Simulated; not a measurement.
# C2H6N2NiP2S2 at 3 levels of theory: results, times and hardware

C2H6N2NiP2S2 has 15 atoms, and is taken here with a charge of +1 and with spin multiplicity 2. A run at the PBE0-D4/def2-TZVP level (353 basis functions) finished in 5.4 min, on 4 threads of an Intel Xeon Platinum 8259CL (Cascade Lake).

Neighbour distances include: Ni–S 2.27 Å, Ni–P 2.15 Å, C–S 1.69 Å, C–N 1.18 Å. Single points, run with an electronic-structure code. Settings: def2-TZVP (353 functions); unrestricted; no search from other starts. Each run used 4 threads of an Intel Xeon Platinum 8259CL (Cascade Lake).
- PBE-D4 (started from an earlier run): 60 s; energy −3175.54769 hartree
- r²SCAN-D4 (started from an earlier run): 1.7 min; energy −3176.40799 hartree
- PBE0-D4: 5.4 min; energy −3175.60879 hartree

No ratio to PBE-D4 is drawn for r²SCAN-D4 or PBE0-D4, because of different settings or a start from an earlier run.

The PBE0-D4 run was launched with `dft run in.yaml --threads 4 --pin off --events-out ev --progress --plain --max-ram 8704MiB`.

Each time is the wall time of a single run on a host shared with other jobs, which makes it rough. The program was a development build of December 2026, and later builds may differ in speed. The results hold for the settings shown, and need not be converged.
